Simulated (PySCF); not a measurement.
# What ωB97X-D and B3LYP cost for C7H13BO2

C7H13BO2 (SMILES OB(O)C1CC12CCCC2) has 23 atoms, and is taken here as neutral and with spin multiplicity 1. A run at the B3LYP/6-31G* level (166 basis functions) took 28 s in PySCF, on 1 thread of an AMD EPYC. Every run below took under five minutes.

Neighbour distances include: B–O 1.36 Å, C–C 1.49 to 1.53 Å, B–C 1.57 Å, O–H 0.96 Å. NMR calculation, computed with PySCF 2.14.0 (with in-house routines). Settings: 6-31G* (166 functions); density fitting. ωB97X-D took 62 s on 1 thread of an AMD EPYC. Result: mean C shielding 168.9 ppm, mean H shielding 30.81 ppm, HOMO–LUMO gap 12.52 eV.

The geometry is the same as above. Single point, run with PySCF 2.14.0 (with in-house routines). Settings: 6-31G* (166 functions); density fitting. B3LYP took 28 s on 1 thread of an AMD EPYC. Result: energy −449.93861 hartree, HOMO–LUMO gap 8.07 eV, dipole 2.53 D.

Times are wall-clock times, each measured once on a shared host, where other jobs can slow it. Results belong to these settings; their convergence is not shown here.
